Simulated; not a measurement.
How long does CCSD(T) take for C3H4N?

C3H4N (SMILES [CH-]=C=CN) has 8 atoms, and is taken here with a charge of −1 and with spin multiplicity 1. A run at the CCSD(T)/def2-TZVPPD level (216 basis functions) finished in 80 s, on 2 threads of an Arm Neoverse V2. Every run below took under five minutes.

Neighbour distances: C–N 1.46 Å, C–C 1.28 to 1.34 Å, N–H 1.02 Å, C–H 1.09 Å. Single points, computed with an electronic-structure code. Settings: def2-TZVPPD (216 functions). Each run used 2 threads of an Arm Neoverse V2.

Method     Energy (hartree)  Correlation energy (hartree)  HOMO–LUMO gap (eV)  Wall time  Notes
PBE-D4     −171.23893        –                             –                   2.3 s
r²SCAN-D4  −171.34670        –                             –                   4.0 s
B3LYP-D4   −171.46698        –                             –                   3.0 s
PBE0-D4    −171.24274        –                             3.63                2.9 s
ωB97M-V    −171.37607        –                             –                   10 s
CCSD(T)    −171.08177        −0.76220                      –                   80 s       4 frozen orbitals

With matching settings and hardware, r²SCAN-D4 took about 1.8 times as long as PBE-D4, ωB97M-V about 4.4 times and CCSD(T) about 35 times. The highest filled level lies above zero in at least one run, where the extra charge is then held only by the finite basis.

Neighbour distances at the start: C–N 1.48 Å, C–C 1.26 to 1.34 Å, N–H 1.02 to 1.03 Å, C–H 1.09 Å. Geometry optimisations, computed with an electronic-structure code.

Method     Basis                       Energy (hartree)  Wall time  Hardware
LDA        6-31G* (68 functions)       −169.80950        25 s       1 thread, Arm Neoverse V1
r²SCAN-D4  6-31G (44 functions)        −171.19851        41 s       1 thread, Arm Neoverse V1
PBE0-D4    def2-TZVPD (184 functions)  −171.24061        55 s       2 threads, Arm Neoverse V2

No ratio to LDA/6-31G* is drawn for r²SCAN-D4/6-31G or PBE0-D4/def2-TZVPD, since the runs differ in hardware or settings.

The CCSD(T)/def2-TZVPPD run was launched with:
    dft run in.yaml --threads 2 --pin off --events-out ev --progress --plain --max-ram 4352MiB

Each time is the wall time of a single run on a host shared with other jobs, which makes it rough. The program was a development build of December 2026, and later builds may differ in speed. Unless noted, its times include a search for a lower state from other starts. The results hold for the settings shown, and need not be converged.
